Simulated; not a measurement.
# Tl2Te2S at 2 levels of theory: results, times and hardware

The system is a crystal of composition Tl2Te2S. A run at the r²SCAN level (10 atoms, 12×12×2 k mesh) took 2.1 min, on 1 thread of an Arm Neoverse V1.

Cell: 10 atoms, space group P6_3/mmc, edges of 4.729, 4.729 and 18.506 Å, angles of 90°, 90° and 120°, 35.84 Å³ per atom. Single points with forces and stress, run with an electronic-structure code. Settings: no spin polarisation. Hardware for each run: 1 thread of an Arm Neoverse V1.

| Method | Basis | k mesh | Gap (eV) | Pressure (GPa) | Largest force (eV/Å) | Wall time |
| --- | --- | --- | --- | --- | --- | --- |
| PBE | PAW, 420 eV | 6×6×2 | none | 0.0 | 0.030 | 21 s |
| r²SCAN | PAW, 500 eV | 12×12×2 | none | −0.8 | 0.123 | 2.1 min |

No cost ratio is given, since the runs differ in settings.

The r²SCAN run was launched with `dft run input.yaml --threads 1 --pin off --max-ram 2560MiB --backend cpu --events-out ev --progress --plain --runs-dir out`.

Times are wall-clock times, each measured once on a host shared with other jobs, which makes it rough. The times of the program are those of a development build of December 2026. The results hold for the settings shown, and need not be converged.
